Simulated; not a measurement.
# What PBE and CCSD(T) cost for WS4

WS4 has 5 atoms, and is taken here with a charge of −1 and with spin multiplicity 2. A run at the CCSD(T)/def2-SVPD level (143 basis functions) took 1.9 min, on 2 threads of an Intel Xeon Platinum 8375C (Ice Lake), building on an earlier run. Every run below took under five minutes.

Neighbour distances: W–S 2.22 Å. Single points, computed with an electronic-structure code. Settings: unrestricted; no search from other starts; core potential; started from an earlier run. Each one ran with 2 threads of an Intel Xeon Platinum 8375C (Ice Lake).

| Method | Basis | Energy (hartree) | Correlation energy (hartree) | Wall time | Notes |
| --- | --- | --- | --- | --- | --- |
| PBE-D4 | def2-TZVPD (227 functions) | −1659.59859 | – | 25 s |  |
| revPBE-D4 | def2-TZVPD (227 functions) | −1660.02505 | – | 24 s |  |
| B97M-V | def2-TZVPD (227 functions) | −1659.79765 | – | 95 s |  |
| r²SCAN-D4 | def2-TZVPD (227 functions) | −1660.14764 | – | 56 s |  |
| B3LYP-D4 | def2-TZVPD (227 functions) | −1660.30387 | – | 44 s |  |
| PBE0-D4 | def2-TZVPD (227 functions) | −1659.63874 | – | 39 s |  |
| r²SCAN0-D4 | def2-TZVPD (227 functions) | −1660.04413 | – | 61 s |  |
| CCSD(T) | def2-SVPD (143 functions) | −1657.21021 | −0.98296 | 1.9 min | 20 frozen orbitals |

No ratio to PBE-D4/def2-TZVPD is drawn for the higher levels, because of different settings or a start from an earlier run. ⟨S²⟩ of the unrestricted determinant reaches 1.37, against 0.75 for a pure spin state. The T1 diagnostic reaches 0.048, so coupled cluster is less dependable here than usual.

The CCSD(T)/def2-SVPD run was launched with `dft run in.yaml --threads 2 --pin off --events-out ev --progress --plain --max-ram 4352MiB`.

Each time is the wall time of a single run on a shared host, where other jobs can slow it. The program was a development build of December 2026, and later builds may differ in speed. Results belong to these settings; their convergence is not shown here.
